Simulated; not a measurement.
C6H16Cl2N2Zr at 11 levels of theory: results, times and hardware

C6H16Cl2N2Zr has 27 atoms, and is taken here as neutral and with spin multiplicity 1. A run at the CCSD(T)/def2-TZVPP level (612 basis functions) needed 1.8 min, on one NVIDIA H100 GPU and 11 threads of an AMD EPYC 7R13 (Zen 3). Every run below took under five minutes.

Neighbour distances include: Zr–Cl 2.37 to 2.38 Å, Zr–N 2.01 Å, C–N 1.45 to 1.46 Å, C–C 1.52 Å. Single points, run with an electronic-structure code. Settings: core potential. Each one ran with one NVIDIA H100 GPU and 11 threads of an AMD EPYC 7R13 (Zen 3).

Method      Basis                        Energy (hartree)  Correlation energy (hartree)  HOMO–LUMO gap (eV)  Dipole (D)  Wall time  Notes
BLYP-D4     def2-TZVPP (612 functions)   −1315.49063       –                             3.69                –           14 s
revPBE-D4   def2-TZVPP (612 functions)   −1315.48396       –                             3.71                –           14 s
B97M-V      def2-TZVPP (612 functions)   −1315.42629       –                             4.20                –           13 s
r²SCAN-D4   def2-TZVPP (612 functions)   −1315.42058       –                             4.11                4.12        11 s       also forces
HSE06-D4    def2-TZVPP (612 functions)   −1314.90188       –                             5.04                –           16 s
PBE0-D4     def2-TZVPP (612 functions)   −1314.94073       –                             5.81                –           16 s
r²SCANh-D4  def2-TZVPP (612 functions)   −1315.38771       –                             4.90                –           10 s
PBE-QIDH    def2-TZVPP (612 functions)   −1314.65358       –                             –                   –           14 s       18 frozen orbitals
MP2         def2-QZVPP (1157 functions)  −1313.81757       −2.40490                      –                   –           15 s       18 frozen orbitals
RPA@PBE     def2-TZVPP (612 functions)   −1314.82357       −3.59196                      –                   –           12 s       18 frozen orbitals
CCSD(T)     def2-TZVPP (612 functions)   −1313.78311       −2.41589                      –                   –           1.8 min    18 frozen orbitals

No ratio to BLYP-D4/def2-TZVPP is drawn for the higher levels, because of different settings or a GPU on a shared host.

The CCSD(T)/def2-TZVPP run was launched with:
    dft run in.yaml --threads 11 --pin off --events-out ev --progress --plain --max-ram 174080MiB --backend cuda --devices 0, --max-vram 75GiB

Times are wall-clock times, each measured once on a host shared with other jobs, which makes it rough. The times of the program are those of a development build of December 2026. Unless noted, its times include a search for a lower state from other starts. Results belong to these settings; their convergence is not shown here.
